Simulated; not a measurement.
# CH3GeK at 3 levels of theory: results, times and hardware

CH3GeK (SMILES [CH3][Ge][K]) has 6 atoms, and is taken here as neutral and with spin multiplicity 1. A run at the CCSD(T)/def2-TZVPP level (154 basis functions) finished in 43 s, on 2 threads of an Intel Xeon at 2.7 GHz.

Neighbour distances: K–Ge 3.21 Å, Ge–C 2.05 Å, C–H 1.09 Å. Single points, run with an electronic-structure code. Each run used 2 threads of an Intel Xeon at 2.7 GHz.

| Method | Basis | Energy (hartree) | Wall time | Notes |
| --- | --- | --- | --- | --- |
| r²SCAN-D4 | def2-SVP (85 functions) | −2716.34156 | 1.6 s | no search from other starts |
| HF | STO-3G (39 functions) | −2683.91752 | 0.49 s |  |

No ratio is drawn from the two times, since the runs differ in settings.

Another geometry was used too. Neighbour distances: K–Ge 3.39 Å, Ge–C 2.05 Å, C–H 1.09 to 1.10 Å. Single point, run with an electronic-structure code. Settings: def2-TZVPP (154 functions). CCSD(T) (15 frozen orbitals) took 43 s on 2 threads of an Intel Xeon at 2.7 GHz. Result: energy −2714.72558 hartree, correlation energy −0.63219 hartree.

The CCSD(T)/def2-TZVPP run was launched with `dft run input.yaml --threads 2 --pin off --max-ram 4350MiB --events-out events.jsonl --progress --plain --runs-dir runs`.

Each time is the wall time of a single run on a shared host, where other jobs can slow it. The times of the program are those of a development build of December 2026. Unless noted, its times include a search for a lower state from other starts. Results belong to these settings; their convergence is not shown here.
